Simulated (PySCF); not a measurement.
# C2H11NSi2: results and run times by method

C2H11NSi2 (SMILES C[SiH](C)[SiH2]N) has 16 atoms, and is taken here as neutral and with spin multiplicity 1. An NMR calculation at the PBE0/pcSseg-1 level (154 basis functions) took 13 s in PySCF, on 1 thread of an Arm Neoverse V2. Every run below took under five minutes.

Neighbour distances include: Si–Si 2.35 Å, Si–N 1.75 Å, Si–C 1.89 Å, Si–H 1.50 to 1.51 Å. NMR calculations, run with PySCF 2.14.0 (with in-house routines). Settings: density fitting. Each run used 1 thread of an Arm Neoverse V2.
- KT2 (pcSseg-2, 348 functions): 65 s; mean C shielding 187.9 ppm, mean H shielding 29.76 ppm, HOMO–LUMO gap 4.81 eV
- PBE0 (pcSseg-1, 154 functions; continuum solvent, chloroform): 13 s; mean C shielding 190.9 ppm, mean H shielding 29.86 ppm, HOMO–LUMO gap 7.36 eV

No ratio is drawn from the two times, since the runs differ in settings.

Times are wall-clock times, each measured once on a host shared with other jobs, which makes it rough. Results belong to these settings; their convergence is not shown here.
